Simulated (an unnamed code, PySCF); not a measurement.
# The cost of calculations on C3H7FSi

C3H7FSi (SMILES C=CC[SiH2]F) has 12 atoms, and is taken here as neutral and with spin multiplicity 1. A run at the CCSD(T)/def2-TZVPP level (264 basis functions) took 2.2 s in the unnamed code, on one NVIDIA H100 GPU and 2 threads of an AMD EPYC 7R13 (Zen 3).

Neighbour distances include: Si–F 1.60 Å, Si–C 1.87 Å, C–C 1.33 to 1.49 Å, Si–H 1.48 Å. Single points, run with the unnamed code.

| Method | Basis | Energy (hartree) | Correlation energy (hartree) | HOMO–LUMO gap (eV) | Dipole (D) | Wall time | Hardware | Notes |
| --- | --- | --- | --- | --- | --- | --- | --- | --- |
| LDA | def2-TZVPP (264 functions) | −505.08204 | – | 5.03 | – | 2.1 s | 2 threads, AMD EPYC 7R13 (Zen 3) |  |
| revPBE-D4 | def2-TZVPP (264 functions) | −507.89996 | – | 5.15 | – | 2.9 s | 2 threads, AMD EPYC 7R13 (Zen 3) |  |
| B97M-V | def2-TZVPP (264 functions) | −507.90297 | – | 5.60 | – | 11 s | 2 threads, AMD EPYC 7R13 (Zen 3) |  |
| r²SCAN-D4 | def2-TZVPP (264 functions) | −507.86816 | – | 5.56 | 1.35 | 7.0 s | 2 threads, AMD EPYC 7R13 (Zen 3) | also forces |
| CAM-B3LYP-D4 | def2-TZVPP (264 functions) | −507.93256 | – | 9.64 | – | 5.5 s | 2 threads, AMD EPYC 7R13 (Zen 3) |  |
| HSE06-D4 | def2-TZVPP (264 functions) | −507.62955 | – | 6.42 | – | 4.1 s | 2 threads, AMD EPYC 7R13 (Zen 3) |  |
| PBE0-D4 | def2-TZVPP (264 functions) | −507.64817 | – | 7.20 | – | 4.6 s | 2 threads, AMD EPYC 7R13 (Zen 3) |  |
| PBE-QIDH | def2-TZVPP (264 functions) | −507.52971 | – | – | – | 7.5 s | 2 threads, AMD EPYC 7R13 (Zen 3) | 9 frozen orbitals |
| MP2 | cc-pV(Q+d)Z (494 functions) | −507.15692 | −0.93879 | – | – | 6.0 s | 1 × NVIDIA H100 + 2 threads, AMD EPYC 7R13 (Zen 3) | 9 frozen orbitals |
| RPA@PBE | def2-TZVPP (264 functions) | −507.58540 | −1.44073 | – | – | 7.0 s | 2 threads, AMD EPYC 7R13 (Zen 3) | 9 frozen orbitals |
| CCSD(T) | def2-TZVPP (264 functions) | −507.15210 | −0.95008 | – | – | 2.2 s | 1 × NVIDIA H100 + 2 threads, AMD EPYC 7R13 (Zen 3) | 9 frozen orbitals |

At the same numerical settings on the same kind of machine, HSE06-D4/def2-TZVPP took about 1.4 times as long as revPBE-D4/def2-TZVPP, PBE-QIDH/def2-TZVPP about 2.6 times and RPA@PBE/def2-TZVPP about 2.5 times. No ratio to revPBE-D4/def2-TZVPP is drawn for some of the others, because of different hardware or settings or possibly different loads on the hosts.

Another geometry was used too. Neighbour distances include: Si–F 1.63 Å, Si–C 1.88 Å, C–C 1.34 to 1.50 Å, Si–H 1.49 Å. NMR calculations, run with PySCF 2.14.0 (with in-house routines). Settings: pcSseg-2 (285 functions); density fitting. Hardware for each run: 1 thread of an Arm Neoverse V1.

| Method | Mean C shielding (ppm) | Mean H shielding (ppm) | HOMO–LUMO gap (eV) |
| --- | --- | --- | --- |
| PBE | 82.8 | 26.75 | 5.04 |
| B3LYP | 82.2 | 27.10 | 6.68 |

The CCSD(T)/def2-TZVPP run was launched with `dft run in.yaml --threads 2 --pin off --events-out ev --progress --plain --max-ram 22528MiB --backend cuda --devices 0, --max-vram 18GiB`.

Each time is the wall time of a single run on a host shared with other jobs, which makes it rough. Other jobs may have used the GPU too. The times of the unnamed code are those of a development build of December 2026. Unless noted, its times include a search for a lower state from other starts. Results belong to these settings; their convergence is not shown here.
